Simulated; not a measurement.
# The cost of calculations on B2Si

The system is a crystal of composition B2Si. A run at the r²SCAN level (15 atoms, 6×6×6 k mesh) took 60 s, on 1 thread of an Intel Xeon at 2.5 GHz (Skylake/Cascade Lake). Every run below took under five minutes.

Cell: 15 atoms, space group R3m, edges of 5.849 Å, angles of 66.2°, 10.69 Å³ per atom. Single points with forces and stress, run with an electronic-structure code. Settings: a 6×6×6 k mesh; no spin polarisation. Each one ran with 1 thread of an Intel Xeon at 2.5 GHz (Skylake/Cascade Lake).

| Method | Basis | Gap (eV) | Pressure (GPa) | Largest force (eV/Å) | Wall time |
| --- | --- | --- | --- | --- | --- |
| PBE | PAW, 420 eV | none | 0.0 | 0.008 | 32 s |
| r²SCAN | PAW, 500 eV | none | −1.0 | 0.253 | 60 s |

No cost ratio is given, since the runs differ in settings.

The r²SCAN run was launched with `dft run input.yaml --threads 1 --pin off --max-ram 2560MiB --backend cpu --events-out ev --progress --plain --runs-dir out`.

Each time is the wall time of a single run on a shared host, where other jobs can slow it. The program was a development build of December 2026, and later builds may differ in speed. The results hold for the settings shown, and need not be converged.
